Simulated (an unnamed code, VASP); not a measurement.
# What r²SCAN cost for LuBi2Sb3

The system is a crystal of composition LuBi2Sb3. A relaxation of cell and atoms at the r²SCAN+rVV10 level (6 atoms, 6×6×4 k mesh) took 2.9 min in the unnamed code, on 2 threads of an Intel Xeon 6975P-C (Granite Rapids).

Starting cell: 6 atoms, space group P3m1, edges of 5.168, 5.168 and 8.069 Å, angles of 90°, 90° and 120°, 31.11 Å³ per atom. Relaxation of cell and atoms, run with the unnamed code. Settings: plane waves to 500 eV with PAW; a 6×6×4 k mesh; no spin polarisation. r²SCAN+rVV10 took 2.9 min on 2 threads of an Intel Xeon 6975P-C (Granite Rapids). Result: relaxed volume 32.76 Å³/atom, no gap.

The cell is the same as at the start above. Single point with forces and stress, run with VASP 6.6.1. Settings: plane waves to 600 eV with PAW (Bi_d, Lu, Sb); a 6×6×2 k mesh; no spin polarisation; PBEsol. Result: no gap, pressure 0.1 GPa, largest force 0.022 eV/Å.

The r²SCAN+rVV10 run was launched with `dft run input.yaml --threads 2 --pin off --max-ram 2211MiB --backend cpu --events-out ev --progress --plain --runs-dir out`.

Times are wall-clock times, each measured once on a shared host, where other jobs can slow it. The times of the unnamed code are those of a development build of December 2026. Results belong to these settings; their convergence is not shown here.
